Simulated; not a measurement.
# Timings for CHGaP: PBE, CCSDT(Q) and more

CHGaP has 4 atoms, and is taken here with a charge of +1 and with spin multiplicity 3, which need not be its ground state. A run at the CCSDT(Q)/cc-pVDZ level (64 basis functions) finished in 2.9 min, on 1 thread of an Arm Neoverse V1.

Neighbour distances: Ga–C 2.01 Å, C–P 1.84 Å, P–H 1.43 Å. Single points, run with an electronic-structure code. Settings: unrestricted. Each run used 1 thread of an Arm Neoverse V1.

| Method | Basis | Energy (hartree) | Correlation energy (hartree) | Wall time | Notes |
| --- | --- | --- | --- | --- | --- |
| LDA | cc-pVDZ (64 functions) | −2299.78872 | – | 8.0 s |  |
| PBE | cc-pVDZ (64 functions) | −2303.96008 | – | 15 s |  |
| r²SCAN | cc-pVDZ (64 functions) | −2304.39035 | – | 35 s |  |
| HF | cc-pVDZ (64 functions) | −2302.04865 | – | 9.5 s |  |
| B3LYP | cc-pVDZ (64 functions) | −2304.52190 | – | 11 s |  |
| PBE0 | cc-pVDZ (64 functions) | −2304.01972 | – | 7.0 s |  |
| ωB97M-V | cc-pVDZ (64 functions) | −2304.30799 | – | 25 s |  |
| B2PLYP | cc-pVDZ (64 functions) | −2303.86363 | – | 20 s | 20 frozen orbitals |
| MP2 | 6-31G (53 functions) | −2301.80419 | −0.11244 | 9.0 s | 20 frozen orbitals; also forces |
| RPA@PBE | cc-pVDZ (64 functions) | −2302.44167 | −0.47051 | 23 s | 20 frozen orbitals |
| CCSD(T) | cc-pVDZ (64 functions) | −2302.32011 | −0.27146 | 70 s | 20 frozen orbitals |
| CCSDT(Q) | cc-pVDZ (64 functions) | −2302.32720 | −0.27854 | 2.9 min | 20 frozen orbitals |

No ratio to PBE/cc-pVDZ is drawn for the higher levels, because of different settings or searches for a lower state. ⟨S²⟩ of the unrestricted determinant reaches 2.79, against 2.00 for a pure spin state. CCSDT(Q)/cc-pVDZ lies 7.09 millihartree below CCSD(T)/cc-pVDZ. The T1 diagnostic reaches 0.092, so coupled cluster is less dependable here than usual.

The CCSDT(Q)/cc-pVDZ run was launched with `dft run in.yaml --threads 1 --pin off --events-out ev --progress --plain --max-ram 2393MiB`.

Times are wall-clock times, each measured once on a shared host, where other jobs can slow it. The times of the program are those of a development build of December 2026. Unless noted, its times include a search for a lower state from other starts. The results hold for the settings shown, and need not be converged.
